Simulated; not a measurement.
# BSnSiH2O: results and run times by method

BSnSiH2O (SMILES O=B[SiH]=[SnH]) has 6 atoms, and is taken here as neutral and with spin multiplicity 2. A run at the CCSD(T)/def2-SVP level (82 basis functions) took 30 s, on 1 thread of an Arm Neoverse V2.

Neighbour distances include: Sn–Si 2.61 Å, B–Si 1.98 Å, B–O 1.22 Å, Sn–H 1.80 Å. Single points, computed with an electronic-structure code. Settings: unrestricted; core potential. Each one ran with 1 thread of an Arm Neoverse V2.
- PBE0 (def2-TZVPD, 194 functions; also forces): 23 s; energy −604.88673 hartree, dipole 4.73 D
- MP2 (def2-TZVPP, 182 functions; 11 frozen orbitals): 35 s; energy −603.78061 hartree, correlation energy −0.72816 hartree
- CCSD(T) (def2-SVP, 82 functions; 11 frozen orbitals): 30 s; energy −603.31380 hartree, correlation energy −0.48663 hartree

No ratio to PBE0/def2-TZVPD is drawn for MP2/def2-TZVPP or CCSD(T)/def2-SVP, since the runs differ in settings.

Another geometry was used too. Neighbour distances include: Sn–Si 2.51 Å, B–Si 1.94 Å, B–O 1.19 Å, Sn–H 1.80 Å. Single point, computed with an electronic-structure code. Settings: def2-SVP (82 functions); unrestricted; no search from other starts; core potential. r²SCAN-D4 took 5.7 s on 1 thread of an Arm Neoverse V2. Result: energy −604.89738 hartree.

The CCSD(T)/def2-SVP run was launched with `dft run input.yaml --threads 1 --pin off --max-ram 2610MiB --events-out events.jsonl --progress --plain --runs-dir runs`.

Each time is the wall time of a single run on a host shared with other jobs, which makes it rough. The times of the program are those of a development build of December 2026. Unless noted, its times include a search for a lower state from other starts. The results hold for the settings shown, and need not be converged.
